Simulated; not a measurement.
# How long does r²SCAN take for C3H3BrO2?

C3H3BrO2 (SMILES COC(Br)=C=O) has 9 atoms, and is taken here as neutral and with spin multiplicity 1. A run at the r²SCAN-D4/def2-SVP level (117 basis functions) took 2.2 s, on 2 threads of an Intel Xeon at 2.7 GHz. Every run below took under ten seconds.

Neighbour distances: C–Br 1.97 Å, C–O 1.16 to 1.42 Å, C–C 1.30 Å, C–H 1.09 Å. Single points, run with an electronic-structure code. Hardware for each run: 2 threads of an Intel Xeon at 2.7 GHz.

| Method | Basis | Energy (hartree) | Wall time | Notes |
| --- | --- | --- | --- | --- |
| r²SCAN-D4 | def2-SVP (117 functions) | −2839.98899 | 2.2 s | no search from other starts |
| HF | STO-3G (46 functions) | −2806.21665 | 0.39 s |  |

No cost ratio is given, since the runs differ in settings.

The r²SCAN-D4/def2-SVP run was launched with `dft run input.yaml --threads 2 --pin off --max-ram 4350MiB --events-out events.jsonl --progress --plain --runs-dir runs`.

Each time is the wall time of a single run on a shared host, where other jobs can slow it. The times of the program are those of a development build of December 2026. Unless noted, its times include a search for a lower state from other starts. Results belong to these settings; their convergence is not shown here.
